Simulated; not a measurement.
# The cost of calculations on CH6OSn

CH6OSn (SMILES C[OH+][SnH2]) has 9 atoms, and is taken here with a charge of +1 and with spin multiplicity 2. A run at the r²SCAN-D4/def2-SVP level (84 basis functions) needed 2.3 s, on 2 threads of an Intel Xeon Platinum 8259CL (Cascade Lake). Every run below took under ten seconds.

Neighbour distances include: Sn–O 2.40 Å, C–O 1.44 Å, Sn–H 2.04 to 2.05 Å, O–H 0.97 Å. Single points, run with an electronic-structure code. Settings: unrestricted. Each one ran with 2 threads of an Intel Xeon Platinum 8259CL (Cascade Lake).

| Method | Basis | Energy (hartree) | Wall time | Notes |
| --- | --- | --- | --- | --- |
| r²SCAN-D4 | def2-SVP (84 functions) | −330.79470 | 2.3 s | no search from other starts; core potential |
| HF | STO-3G (43 functions) | −6077.73247 | 2.8 s |  |

No cost ratio is given, since the runs differ in settings. ⟨S²⟩ of the unrestricted determinant reaches 0.99, against 0.75 for a pure spin state.

The r²SCAN-D4/def2-SVP run was launched with `dft run input.yaml --threads 2 --pin off --max-ram 4350MiB --events-out events.jsonl --progress --plain --runs-dir runs`.

Times are wall-clock times, each measured once on a shared host, where other jobs can slow it. The times of the program are those of a development build of December 2026. Unless noted, its times include a search for a lower state from other starts. Results belong to these settings; their convergence is not shown here.
